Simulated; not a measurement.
# How long does PBE0 take for In2H6S2?

In2H6S2 has 10 atoms, and is taken here with a charge of −1 and with spin multiplicity 2. A run at the PBE0/def2-TZVPD level (258 basis functions) finished in 22 s, on 2 threads of an Intel Xeon Platinum 8488C (Sapphire Rapids).

Neighbour distances: In–S 2.62 Å, In–H 1.71 to 1.72 Å, S–H 1.35 Å. Single point, computed with an electronic-structure code. Settings: def2-TZVPD (258 functions); unrestricted; no search from other starts; core potential. PBE0 took 22 s on 2 threads of an Intel Xeon Platinum 8488C (Sapphire Rapids). Result: energy −1180.06560 hartree.

Another geometry was used too. Neighbour distances: In–S 2.56 to 2.66 Å, In–H 1.61 to 1.82 Å, S–H 1.34 to 1.37 Å. The geometry need not be a minimum. Single point with forces, run with an electronic-structure code. Settings: STO-3G (78 functions); unrestricted. wPBEh took 6.0 s on 4 threads of an Intel Xeon 6975P-C (Granite Rapids). Result: energy −12159.88748 hartree.

The PBE0/def2-TZVPD run was launched with `dft run input.yaml --threads 2 --pin off --max-ram 5220MiB --events-out events.jsonl --progress --plain --runs-dir runs`.

Times are wall-clock times, each measured once on a shared host, where other jobs can slow it. The program was a development build of December 2026, and later builds may differ in speed. Unless noted, its times include a search for a lower state from other starts. The results hold for the settings shown, and need not be converged.
